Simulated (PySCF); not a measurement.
# C2HN2 at 2 levels of theory: results, times and hardware

C2HN2 (SMILES [C-]#[N+]C#[NH+]) has 5 atoms, and is taken here with a charge of +1 and with spin multiplicity 1. A run at the PBE0-D3(BJ)/def2-TZVP level (130 basis functions) took 2.0 s in PySCF, on 1 thread of an Arm Neoverse V1. Every run below took under ten seconds.

Neighbour distances: C–N 1.15 to 1.27 Å, N–H 1.02 Å. Single points, computed with PySCF 2.14.0 (with in-house routines). Settings: def2-TZVP (130 functions); density fitting. Hardware for each run: 1 thread of an Arm Neoverse V1.
- PBE-D3(BJ): 4.7 s; energy −185.75247 hartree, HOMO–LUMO gap 4.28 eV
- PBE0-D3(BJ): 2.0 s; energy −185.74548 hartree, HOMO–LUMO gap 7.13 eV

No ratio is drawn from the two times, because of a very short run.

Times are wall-clock times, each measured once on a host shared with other jobs, which makes it rough. The results hold for the settings shown, and need not be converged.
